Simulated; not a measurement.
# BSiH3Br at 2 levels of theory: results, times and hardware

BSiH3Br (SMILES [SiH][BH2-]Br) has 6 atoms, and is taken here with a charge of −1 and with spin multiplicity 3, which need not be its ground state. A run at the r²SCAN-D4/def2-SVPD level (109 basis functions) finished in 1.4 s, on 2 threads of an Intel Xeon 6975P-C (Granite Rapids).

Neighbour distances: B–Br 2.10 Å, B–Si 1.95 Å, Si–H 1.48 Å, B–H 1.21 Å. Single points, computed with an electronic-structure code. Settings: unrestricted. Each run used 2 threads of an Intel Xeon 6975P-C (Granite Rapids).

| Method | Basis | Energy (hartree) | Wall time | Notes |
| --- | --- | --- | --- | --- |
| r²SCAN-D4 | def2-SVPD (109 functions) | −2889.84051 | 1.4 s | no search from other starts |
| HF | STO-3G (35 functions) | −2856.23313 | 0.12 s |  |

No ratio is drawn from the two times, since the runs differ in settings. The highest filled level lies above zero in at least one run, where the extra charge is then held only by the finite basis.

The r²SCAN-D4/def2-SVPD run was launched with `dft run input.yaml --threads 2 --pin off --max-ram 4350MiB --events-out events.jsonl --progress --plain --runs-dir runs`.

Times are wall-clock times, each measured once on a shared host, where other jobs can slow it. The times of the program are those of a development build of December 2026. Unless noted, its times include a search for a lower state from other starts. Results belong to these settings; their convergence is not shown here.
